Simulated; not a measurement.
# What PBE and CCSD(T) cost for C2H3AlN

C2H3AlN (SMILES [AlH2][c]1[cH+]n1) has 7 atoms, and is taken here with a charge of +1 and with spin multiplicity 1. A run at the CCSD(T)/def2-TZVPP level (177 basis functions) took 23 s, on 2 threads of an Arm Neoverse V2.

Neighbour distances include: Al–C 2.05 Å, C–N 1.30 to 1.36 Å, C–C 1.36 Å, Al–H 1.56 Å. Single points, run with an electronic-structure code. Settings: def2-TZVPP (177 functions). Hardware for each run: 2 threads of an Arm Neoverse V2.

| Method | Energy (hartree) | Correlation energy (hartree) | HOMO–LUMO gap (eV) | Wall time | Notes |
| --- | --- | --- | --- | --- | --- |
| PBE-D4 | −374.55242 | – | – | 1.6 s |  |
| r²SCAN-D4 | −374.74606 | – | – | 3.2 s |  |
| B3LYP-D4 | −374.88455 | – | – | 2.4 s |  |
| PBE0-D4 | −374.58132 | – | 5.77 | 2.1 s |  |
| ωB97M-V | −374.79390 | – | – | 6.0 s |  |
| CCSD(T) | −374.13950 | −0.58118 | – | 23 s | 8 frozen orbitals |

At the same numerical settings on the same kind of machine, r²SCAN-D4 took about 2.1 times as long as PBE-D4, ωB97M-V about 3.9 times and CCSD(T) about 15 times.

The CCSD(T) run was launched with `dft run in.yaml --threads 2 --pin off --events-out ev --progress --plain --max-ram 4352MiB`.

Times are wall-clock times, each measured once on a host shared with other jobs, which makes it rough. The program was a development build of December 2026, and later builds may differ in speed. Unless noted, its times include a search for a lower state from other starts. The results hold for the settings shown, and need not be converged.
